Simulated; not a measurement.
# How long does CCSD(T) take for B5H9?

B5H9 has 14 atoms, and is taken here as neutral and with spin multiplicity 1. A run at the CCSD(T)/def2-TZVPP level (281 basis functions) took 5.1 min, on 4 threads of an Intel Xeon Platinum 8488C (Sapphire Rapids), building on an earlier run. Every run below took under ten minutes.

Neighbour distances: B–B 1.64 to 1.77 Å, B–H 1.21 to 1.34 Å. Single points, computed with an electronic-structure code. Settings: no search from other starts; started from an earlier run. Hardware for each run: 4 threads of an Intel Xeon Platinum 8488C (Sapphire Rapids).

| Method | Basis | Energy (hartree) | Correlation energy (hartree) | HOMO–LUMO gap (eV) | Dipole (D) | Wall time | Notes |
| --- | --- | --- | --- | --- | --- | --- | --- |
| PBE-D4 | def2-TZVP (209 functions) | −129.37736 | – | 4.08 | 1.07 | 1.4 s | also forces |
| B97M-V | def2-TZVP (209 functions) | −129.66677 | – | 4.69 | – | 4.2 s |  |
| r²SCAN-D4 | def2-TZVP (209 functions) | −129.51300 | – | 4.66 | – | 1.8 s |  |
| HF | def2-TZVP (209 functions) | −128.58392 | – | 12.74 | – | 0.75 s |  |
| LC-ωPBE | def2-TZVP (209 functions) | −129.49578 | – | 11.25 | – | 1.6 s |  |
| PBE0-D4 | def2-TZVP (209 functions) | −129.41896 | – | 6.26 | – | 2.1 s |  |
| MP2 | def2-TZVP (209 functions) | −129.11702 | −0.53310 | – | – | 2.5 s | 5 frozen orbitals |
| CCSD(T) | def2-TZVPP (281 functions) | −129.23468 | −0.64929 | – | – | 5.1 min | 5 frozen orbitals |

No ratio to PBE-D4/def2-TZVP is drawn for the higher levels, since the runs differ in settings.

The CCSD(T)/def2-TZVPP run was launched with `dft run in.yaml --threads 4 --pin off --events-out ev --progress --plain --max-ram 4787MiB`.

Each time is the wall time of a single run on a shared host, where other jobs can slow it. The program was a development build of December 2026, and later builds may differ in speed. The results hold for the settings shown, and need not be converged.
